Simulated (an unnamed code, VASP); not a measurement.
# How long does HSE06 take for AsSeI?

The system is a slab of composition AsSeI. A run at the HSE06 level (3 atoms, 6×6×1 k mesh) took 2.6 min in the unnamed code, on 4 threads of an Arm Neoverse V2.

Cell: 3 atoms, edges of 3.804, 3.804 and 30.293 Å, angles of 90°, 90° and 120°. Single points with forces, stress and bands on a path, run with the unnamed code. Settings: no spin polarisation. Each run used 4 threads of an Arm Neoverse V2.

| Method | Basis | k mesh | Gap (eV) | Largest force (eV/Å) | Wall time |
| --- | --- | --- | --- | --- | --- |
| PBE | PAW, 420 eV | 12×12×1 | 0.79 | 0.143 | 8.2 s |
| r²SCAN | PAW, 500 eV | 12×12×1 | 0.99 | 0.002 | 15 s |
| HSE06 | PAW, 420 eV | 6×6×1 | 1.28 | 0.187 | 2.6 min |
| PBE0 | PAW, 420 eV | 6×6×1 | 1.92 | 0.195 | 2.6 min |

No ratio to PBE is drawn for r²SCAN, HSE06 or PBE0, since the runs differ in settings.

The cell is the same as above. Single points with forces and stress, run with VASP 6.6.1. Settings: no spin polarisation. Each run used 1 MPI rank on an Intel Xeon.

| Method | Basis | k mesh | Gap (eV) | Largest force (eV/Å) | Notes |
| --- | --- | --- | --- | --- | --- |
| PBE | PAW (As, I, Se), 400 eV | 12×12×1 | 0.78 | 0.161 |  |
| r²SCAN | PAW (As, I, Se), 440 eV | 12×12×1 | 0.98 | 0.014 | also fields on a grid |
| PBE0 | PAW (As, I, Se), 400 eV | 6×6×1 | 1.93 | 0.231 | also fields on a grid |

The starting cell is the same as above. Relaxation of the atoms and part of the cell, run with the unnamed code. Settings: plane waves to 420 eV with PAW; a 6×6×1 k mesh; no spin polarisation. HSE06 took 6.5 min on 4 threads of an Arm Neoverse V2. Result: gap 1.28 eV.

Another structure of this composition, at the start: 3 atoms, edges of 3.825, 3.825 and 30.293 Å, angles of 90°, 90° and 120°. Relaxations of the atoms and part of the cell, run with the unnamed code. Settings: a 12×12×1 k mesh; no spin polarisation. Hardware for each run: 4 threads of an Arm Neoverse V2.

| Method | Basis | Gap (eV) | Wall time |
| --- | --- | --- | --- |
| PBEsol | PAW, 420 eV | 0.70 | 24 s |
| r²SCAN | PAW, 500 eV | 0.99 | 48 s |

No ratio is drawn from the two times, since the runs differ in settings.

The HSE06 (single point) run was launched with `dft run input.yaml --threads 4 --pin off --max-ram 5529MiB --backend cpu --events-out ev --progress --plain --runs-dir out`.

Times are wall-clock times, each measured once on a host shared with other jobs, which makes it rough. The unnamed code was a development build of December 2026, and later builds may differ in speed. Gaps lie between the cell's highest filled and lowest empty level on the k mesh. Results belong to these settings; their convergence is not shown here.
